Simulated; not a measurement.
# How long does CCSD(T) take for BH3OF2?

BH3OF2 has 7 atoms, and is taken here as neutral and with spin multiplicity 1. A run at the CCSD(T)/def2-TZVPP level (166 basis functions) needed 16 s, on 2 threads of an Intel Xeon 6975P-C (Granite Rapids).

Neighbour distances: B–F 1.32 to 1.33 Å, B–O 1.35 Å, O–H 0.96 Å, H–H 0.75 Å. No bond of normal length joins BHOF2 and H2, which come within 2.95 Å. The geometry need not be a minimum. Single points, run with an electronic-structure code. Each one ran with 2 threads of an Intel Xeon 6975P-C (Granite Rapids).

| Method | Basis | Energy (hartree) | Correlation energy (hartree) | HOMO–LUMO gap (eV) | Wall time | Notes |
| --- | --- | --- | --- | --- | --- | --- |
| LDA | def2-TZVPP (166 functions) | −299.73921 | – | – | 0.60 s |  |
| PBE-D4 | def2-TZVPP (166 functions) | −301.53764 | – | – | 0.85 s |  |
| B97M-V | def2-TZVPP (166 functions) | −301.76778 | – | – | 3.1 s |  |
| r²SCAN-D4 | def2-TZVPP (166 functions) | −301.71787 | – | – | 1.4 s |  |
| HF | STO-3G (23 functions) | −296.15256 | – | – | 0.10 s |  |
| B3LYP-D4 | def2-TZVPP (166 functions) | −301.86795 | – | – | 1.1 s |  |
| PBE0-D4 | def2-TZVPP (166 functions) | −301.54461 | – | 11.16 | 1.0 s |  |
| ωB97M-V | def2-TZVPP (166 functions) | −301.76593 | – | – | 3.0 s |  |
| B2PLYP | def2-TZVPP (166 functions) | −301.67756 | – | – | 1.9 s | 4 frozen orbitals |
| MP2 | def2-QZVPP (318 functions) | −301.41788 | −0.93540 | – | 6.0 s | 4 frozen orbitals |
| RPA@PBE | def2-TZVPP (166 functions) | −301.73627 | −1.31450 | – | 1.9 s | 4 frozen orbitals |
| CCSD(T) | def2-TZVPP (166 functions) | −301.36491 | −0.89674 | – | 16 s | 4 frozen orbitals |

With matching settings and hardware, B2PLYP/def2-TZVPP took about 0.61 times as long as B97M-V/def2-TZVPP, RPA@PBE/def2-TZVPP about 0.64 times and CCSD(T)/def2-TZVPP about 5.1 times. A ratio under one can come from fewer iterations or a quieter host. No ratio to B97M-V/def2-TZVPP is drawn for MP2/def2-QZVPP, since the runs differ in settings.

The CCSD(T)/def2-TZVPP run was launched with `dft run in.yaml --threads 2 --pin off --events-out ev --progress --plain --max-ram 4352MiB`.

Each time is the wall time of a single run on a host shared with other jobs, which makes it rough. The program was a development build of December 2026, and later builds may differ in speed. Unless noted, its times include a search for a lower state from other starts. Results belong to these settings; their convergence is not shown here.
